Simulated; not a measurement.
# Timings for GaBGeH3Cl: HF and r²SCAN

GaBGeH3Cl has 7 atoms, and is taken here as neutral and with spin multiplicity 1. A run at the r²SCAN-D4/def2-SVP level (111 basis functions) needed 2.6 s, on 2 threads of an Intel Xeon Platinum 8259CL (Cascade Lake). Every run below took under ten seconds.

Neighbour distances include: Ga–Ge 2.82 Å, Ge–Cl 2.26 Å, B–Ge 2.14 Å, B–Cl 1.86 Å. No bond of normal length joins GaBGeH2Cl and H, which come within 1.94 Å. Single points, run with an electronic-structure code. Hardware for each run: 2 threads of an Intel Xeon Platinum 8259CL (Cascade Lake).

| Method | Basis | Energy (hartree) | HOMO–LUMO gap (eV) | Wall time | Notes |
| --- | --- | --- | --- | --- | --- |
| r²SCAN-D4 | def2-SVP (111 functions) | −4487.96517 | 2.35 | 2.6 s | no search from other starts |
| HF | STO-3G (53 functions) | −4433.18661 | – | 4.5 s |  |

No ratio is drawn from the two times, since the runs differ in settings.

The r²SCAN-D4/def2-SVP run was launched with `dft run input.yaml --threads 2 --pin off --max-ram 4350MiB --events-out events.jsonl --progress --plain --runs-dir runs`.

Each time is the wall time of a single run on a shared host, where other jobs can slow it. The program was a development build of December 2026, and later builds may differ in speed. Unless noted, its times include a search for a lower state from other starts. Results belong to these settings; their convergence is not shown here.
